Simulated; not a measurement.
What PBE and HSE06 cost for Ga4AsP3

The system is a crystal of composition Ga4AsP3. A run at the HSE06 level (8 atoms, 4×4×4 k mesh) needed 3.7 min, on 4 threads of an Arm Neoverse V2. Every run below took under five minutes.

Cell: 8 atoms, space group R3m, edges of 12.912 Å, angles of 17.3°, 20.85 Å³ per atom. Single points with forces, stress and bands on a path, run with an electronic-structure code. Settings: no spin polarisation. Hardware for each run: 4 threads of an Arm Neoverse V2.

Method  Basis        k mesh  Gap (eV)  Pressure (GPa)  Largest force (eV/Å)  Wall time  Notes
PBE     PAW, 420 eV  8×8×8   1.28      2.6             0.061                 26 s
r²SCAN  PAW, 500 eV  8×8×8   1.67      0.0             0.002                 32 s
HSE06   PAW, 420 eV  4×4×4   2.08      0.9             0.015                 3.7 min
PBE0    PAW, 420 eV  4×4×4   2.75      0.6             0.013                 3.9 min    also fields on a grid

No ratio to PBE is drawn for r²SCAN, HSE06 or PBE0, since the runs differ in settings.

Starting cell: 8 atoms, space group R3m, edges of 13.054 Å, angles of 17.3°, 21.54 Å³ per atom. Relaxation of cell and atoms, computed with an electronic-structure code. Settings: plane waves to 500 eV with PAW; an 8×8×8 k mesh; no spin polarisation. r²SCAN took 1.8 min on 4 threads of an Arm Neoverse V2. Result: relaxed volume 20.85 Å³/atom, gap 1.67 eV.

The HSE06 run was launched with:
    dft run input.yaml --threads 4 --pin off --max-ram 6451MiB --backend cpu --events-out ev --progress --plain --runs-dir out

Times are wall-clock times, each measured once on a shared host, where other jobs can slow it. The program was a development build of December 2026, and later builds may differ in speed. Gaps are read on the k mesh, which can miss the band edges. Results belong to these settings; their convergence is not shown here.
